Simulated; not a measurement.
# C33H30N2S6: results and run times by method

C33H30N2S6 (SMILES Cc1cc(-c2sc(-c3sc(-c4sc(-c5sc(-c6sc(N(C)C)cc6C)cc5C)cc4C)cc3C)cc2C)sc1C#N) has 71 atoms, and is taken here as neutral and with spin multiplicity 1. A run at the PBE0-D4/def2-SVP level (748 basis functions) needed 7.0 s, on one NVIDIA H100 GPU and 4 threads of an AMD EPYC 7R13 (Zen 3), building on an earlier run.

Neighbour distances: C–S 1.75 to 1.77 Å, C–N 1.18 to 1.45 Å, C–C 1.40 to 1.50 Å, C–H 1.10 to 1.12 Å. Single points, computed with an electronic-structure code. Settings: def2-SVP (748 functions); no search from other starts; density fitting; started from an earlier run. Each run used one NVIDIA H100 GPU and 4 threads of an AMD EPYC 7R13 (Zen 3).

| Method | Energy (hartree) | HOMO–LUMO gap (eV) | Dipole (D) | Wall time | Notes |
| --- | --- | --- | --- | --- | --- |
| PBE-D4 | −3769.84977 | 1.28 | 11.72 | 8.0 s | also forces |
| r²SCAN-D4 | −3771.57940 | 1.39 | 12.17 | 9.0 s | also forces |
| PBE0-D4 | −3770.14194 | 2.46 | – | 7.0 s |  |

No ratio to PBE-D4 is drawn for r²SCAN-D4 or PBE0-D4, because of different settings or a start from an earlier run.

The PBE0-D4 run was launched with `dft run in.yaml --threads 4 --pin off --events-out ev --progress --plain --max-ram 66560MiB --backend cuda --devices 0, --max-vram 37GiB`.

Times are wall-clock times, each measured once on a shared host, where other jobs can slow it. Other jobs may have used the GPU too. The times of the program are those of a development build of December 2026. Results belong to these settings; their convergence is not shown here.
